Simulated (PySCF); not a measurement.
# Timings for C5H9NSi: PBE and PBE0

C5H9NSi (SMILES C=N[SiH]1CC=CC1) has 16 atoms, and is taken here as neutral and with spin multiplicity 1. An NMR calculation at the PBE0/pcSseg-1 level (171 basis functions) finished in 25 s in PySCF, on 1 thread of an Intel Xeon Platinum 8259CL (Cascade Lake).

Neighbour distances include: Si–N 1.76 Å, Si–C 1.89 Å, C–N 1.26 Å, C–C 1.34 to 1.51 Å. NMR calculations, run with PySCF 2.14.0 (with in-house routines). Settings: pcSseg-1 (171 functions); density fitting.

| Method | Mean C shielding (ppm) | Mean H shielding (ppm) | HOMO–LUMO gap (eV) | Wall time | Hardware | Notes |
| --- | --- | --- | --- | --- | --- | --- |
| PBE | 81.2 | 26.51 | 3.69 | 46 s | 1 thread, Arm Neoverse N1 |  |
| PBE0 | 84.3 | 26.60 | 6.30 | 25 s | 1 thread, Intel Xeon Platinum 8259CL (Cascade Lake) | continuum solvent, dichloromethane |

No ratio is drawn from the two times, since the runs differ in hardware and settings.

Times are wall-clock times, each measured once on a host shared with other jobs, which makes it rough. The results hold for the settings shown, and need not be converged.
